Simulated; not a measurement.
What PBEsol and r²SCAN cost for HfNBr

The system is a crystal of composition HfNBr. A relaxation of cell and atoms at the r²SCAN+rVV10 level (6 atoms, 12×12×2 k mesh) needed 3.6 min, on 2 threads of an Arm Neoverse V1.

Starting cell: 6 atoms, space group P6_3mc, edges of 3.416, 3.416 and 11.942 Å, angles of 90°, 90° and 120°, 20.11 Å³ per atom. Relaxation of cell and atoms, computed with an electronic-structure code. Further output: fields on a grid. Settings: plane waves to 500 eV with PAW; a 12×12×2 k mesh; no spin polarisation. r²SCAN+rVV10 took 3.6 min on 2 threads of an Arm Neoverse V1. Result: relaxed volume 19.48 Å³/atom, gap 3.55 eV.

Starting cell: 6 atoms, space group P6_3mc, edges of 3.696, 3.696 and 10.989 Å, angles of 90°, 90° and 120°, 21.67 Å³ per atom. Relaxation of cell and atoms, computed with an electronic-structure code. Settings: plane waves to 420 eV with PAW; a 6×6×2 k mesh; no spin polarisation. PBEsol took 62 s on 2 threads of an Arm Neoverse V1. Result: relaxed volume 20.11 Å³/atom, gap 3.18 eV.

The r²SCAN+rVV10 run was launched with:
    dft run input.yaml --threads 2 --pin off --max-ram 2211MiB --backend cpu --events-out ev --progress --plain --runs-dir out

Times are wall-clock times, each measured once on a host shared with other jobs, which makes it rough. The program was a development build of December 2026, and later builds may differ in speed. Gaps are read on the k mesh, which can miss the band edges. The results hold for the settings shown, and need not be converged.
